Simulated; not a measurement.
What PBE and HSE06 cost for Ga12O19

The system is a supercell of composition Ga12O19. A run at the HSE06 level (31 atoms, 1×1×1 shifted k mesh) needed 10 s, on 8 threads of an AMD EPYC 9R45 (Zen 5). Every run below took under a minute.

Cell: 31 atoms, edges of 9.250, 5.877 and 6.416 Å, angles of 103.3°, 103.9° and 90°, 10.61 Å³ per atom. Single points with forces, computed with an electronic-structure code. Settings: no spin polarisation. Hardware for each run: 8 threads of an AMD EPYC 9R45 (Zen 5).

Method  Basis                         k mesh         Gap (eV)  Largest force (eV/Å)  Wall time
LDA     PAW (an earlier set), 420 eV  1×1×1 shifted  3.59      0.463                 0.82 s
PBE     PAW (an earlier set), 420 eV  2×2×2 shifted  2.86      0.038                 1.9 s
r²SCAN  PAW (an earlier set), 500 eV  1×1×1 shifted  4.37      0.408                 1.5 s
HSE06   PAW (an earlier set), 420 eV  1×1×1 shifted  5.71      1.208                 10 s

No ratio to PBE is drawn for r²SCAN or HSE06, since the runs differ in settings. From LDA to HSE06 the gap goes from 3.59 to 5.71 eV. At one k point in this cell, the results of HSE06 may be off.

The HSE06 run was launched with:
    dft run input.yaml --threads 8 --pin off --max-ram 18841MiB --backend cpu --events-out ev --progress --plain --runs-dir out

Each time is the wall time of a single run on a host shared with other jobs, which makes it rough. The program was a development build of December 2026, and later builds may differ in speed. Gaps lie between the cell's highest filled and lowest empty level on the k mesh. The 1×1×1 mesh is coarse, and a denser one would cost more. Results belong to these settings; their convergence is not shown here.
